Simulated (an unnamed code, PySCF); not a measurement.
# CH7GePS: results and run times by method

CH7GePS (SMILES C[S][GeH2][PH2]) has 11 atoms, and is taken here as neutral and with spin multiplicity 1. A run at the B2PLYP/def2-QZVPPD level (544 basis functions) finished in 97 s in the unnamed code, on 4 threads of an Intel Xeon at 2.5 GHz (Skylake/Cascade Lake).

Neighbour distances include: Ge–S 2.22 Å, Ge–P 2.32 Å, C–S 1.82 Å, Ge–H 1.54 to 1.55 Å. TDDFT calculation with polarisability, run with PySCF 2.14.0 (with in-house routines). Settings: def2-SVPD (165 functions); density fitting; continuum solvent, benzene; B3LYP (6 singlets). Result: lowest singlet excitation 5.06 eV, HOMO–LUMO gap 6.11 eV.

Another geometry was used too. Neighbour distances include: Ge–S 2.22 Å, Ge–P 2.32 Å, C–S 1.83 Å, Ge–H 1.51 to 1.53 Å. Single point, run with the unnamed code. Settings: def2-QZVPPD (544 functions). B2PLYP (20 frozen orbitals) took 97 s on 4 threads of an Intel Xeon at 2.5 GHz (Skylake/Cascade Lake). Result: energy −2858.41574 hartree.

The B2PLYP/def2-QZVPPD run was launched with `dft run input.yaml --threads 4 --pin off --max-ram 10800MiB --backend cpu --events-out ev --progress --plain --runs-dir out`.

Each time is the wall time of a single run on a host shared with other jobs, which makes it rough. The times of the unnamed code are those of a development build of December 2026. Unless noted, its times include a search for a lower state from other starts. The results hold for the settings shown, and need not be converged.
